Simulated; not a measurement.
Ga2H2F4: results and run times by method

Ga2H2F4 (SMILES [F][GaH-]1[F+][GaH-]([F])[F+]1) has 8 atoms, and is taken here as neutral and with spin multiplicity 1. A geometry optimisation at the PBE0-D4/def2-TZVP level (232 basis functions) took 50 s, on 4 threads of an Arm Neoverse V2. Every run below took under a minute.

Neighbour distances: Ga–F 1.73 to 1.99 Å, Ga–H 1.49 Å. Single points, run with an electronic-structure code. Each one ran with 2 threads of an Arm Neoverse V2.

Method     Basis                     Energy (hartree)  HOMO–LUMO gap (eV)  Wall time  Notes
r²SCAN-D4  def2-SVP (130 functions)  −4249.51341       7.61                3.3 s      no search from other starts
HF         STO-3G (58 functions)     −4195.20528       –                   0.54 s

No cost ratio is given, since the runs differ in settings.

Neighbour distances at the start: Ga–F 1.72 to 1.99 Å, Ga–H 1.49 Å. Geometry optimisation, run with an electronic-structure code. Settings: def2-TZVP (232 functions). PBE0-D4 took 50 s on 4 threads of an Arm Neoverse V2. Result: energy −4249.79889 hartree, dipole 3.96 D.

The PBE0-D4/def2-TZVP run was launched with:
    dft run in.yaml --threads 4 --pin off --events-out ev --progress --plain --max-ram 11315MiB

Each time is the wall time of a single run on a shared host, where other jobs can slow it. The program was a development build of December 2026, and later builds may differ in speed. Unless noted, its times include a search for a lower state from other starts. The results hold for the settings shown, and need not be converged.
